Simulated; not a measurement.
# The cost of calculations on UPrS2

The system is a crystal of composition UPrS2. A run at the r²SCAN level (4 atoms, 4×4×4 k mesh) finished in 12 s, on 4 threads of an Arm Neoverse V1.

Cell: 4 atoms, space group R-3m, edges of 6.832 Å, angles of 33.9°, 22.06 Å³ per atom. Single points with forces, stress, DOS, populations and fields on a grid, computed with an electronic-structure code. Settings: a 4×4×4 k mesh; no spin polarisation. Each run used 4 threads of an Arm Neoverse V1.
- PBE (plane waves to 420 eV with PAW): 1.6 s; no gap, pressure −4.7 GPa, largest force 0.016 eV/Å
- r²SCAN (plane waves to 500 eV with PAW): 12 s; no gap, pressure −4.3 GPa, largest force 0.185 eV/Å

No ratio is drawn from the two times, since the runs differ in settings.

The r²SCAN run was launched with `dft run input.yaml --threads 4 --pin off --max-ram 6144MiB --backend cpu --events-out ev --progress --plain --runs-dir out`.

Times are wall-clock times, each measured once on a shared host, where other jobs can slow it. The times of the program are those of a development build of December 2026. The 4×4×4 mesh is coarse, and a denser one would cost more. The results hold for the settings shown, and need not be converged.
